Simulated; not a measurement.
# Ti3TaSi8 at 3 levels of theory: results, times and hardware

The system is a periodic cell of composition Ti3TaSi8. A run at the r²SCAN level (12 atoms, 8×8×6 k mesh) took 12 min, on 4 threads of an AMD EPYC (Zen 3).

Cell: 12 atoms, space group P1, edges of 4.795, 4.920 and 7.673 Å, angles of 79.6°, 81.3° and 75.8°, 14.29 Å³ per atom. Single points with forces, stress, bands on a path, DOS, populations and fields on a grid, computed with an electronic-structure code. Settings: an 8×8×6 k mesh; no spin polarisation. Hardware for each run: 4 threads of an AMD EPYC (Zen 3).

| Method | Basis | Gap (eV) | Pressure (GPa) | Largest force (eV/Å) | Wall time |
| --- | --- | --- | --- | --- | --- |
| LDA | PAW, 420 eV | none | −7.3 | 0.056 | 7.4 min |
| PBE | PAW, 420 eV | none | 0.0 | 0.008 | 6.3 min |
| r²SCAN | PAW, 500 eV | none | −2.5 | 0.059 | 12 min |

No ratio to PBE is drawn for r²SCAN, since the runs differ in settings.

The r²SCAN run was launched with `dft run input.yaml --threads 4 --pin off --max-ram 8192MiB --backend cpu --events-out ev --progress --plain --runs-dir out`.

Each time is the wall time of a single run on a host shared with other jobs, which makes it rough. The times of the program are those of a development build of December 2026. Results belong to these settings; their convergence is not shown here.
